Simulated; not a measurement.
# In2Sb3: results and run times by method

In2Sb3 has 5 atoms, and is taken here as neutral and with spin multiplicity 2. A run at the CCSD(T)/def2-SVP level (130 basis functions) finished in 3.4 min, on 4 threads of an Arm Neoverse V2, building on an earlier run. Every run below took under five minutes.

Neighbour distances: Sb–Sb 2.72 Å, In–Sb 2.74 to 3.35 Å, In–In 3.49 Å. Single points, computed with an electronic-structure code. Settings: unrestricted; no search from other starts; core potential; started from an earlier run. Hardware for each run: 4 threads of an Arm Neoverse V2.
- PBE-D4 (def2-TZVP, 250 functions; also forces): 10 s; energy −1101.20326 hartree, dipole 0.46 D
- r²SCAN-D4 (def2-TZVP, 250 functions): 25 s; energy −1101.60883 hartree
- HF (def2-TZVP, 250 functions): 95 s; energy −1096.33062 hartree
- BHLYP-D4 (def2-TZVP, 250 functions): 1.7 min; energy −1100.83025 hartree
- PBE0-D4 (def2-TZVP, 250 functions): 46 s; energy −1101.21071 hartree
- CCSD(T) (def2-SVP, 130 functions; 20 frozen orbitals): 3.4 min; energy −1096.83776 hartree, correlation energy −0.53681 hartree

No ratio to PBE-D4/def2-TZVP is drawn for the higher levels, since the runs differ in settings. ⟨S²⟩ of the unrestricted determinant reaches 1.72, against 0.75 for a pure spin state. The T1 diagnostic reaches 0.045, so coupled cluster is less dependable here than usual.

The CCSD(T)/def2-SVP run was launched with `dft run in.yaml --threads 4 --pin off --events-out ev --progress --plain --max-ram 4787MiB`.

Each time is the wall time of a single run on a host shared with other jobs, which makes it rough. The times of the program are those of a development build of December 2026. Results belong to these settings; their convergence is not shown here.
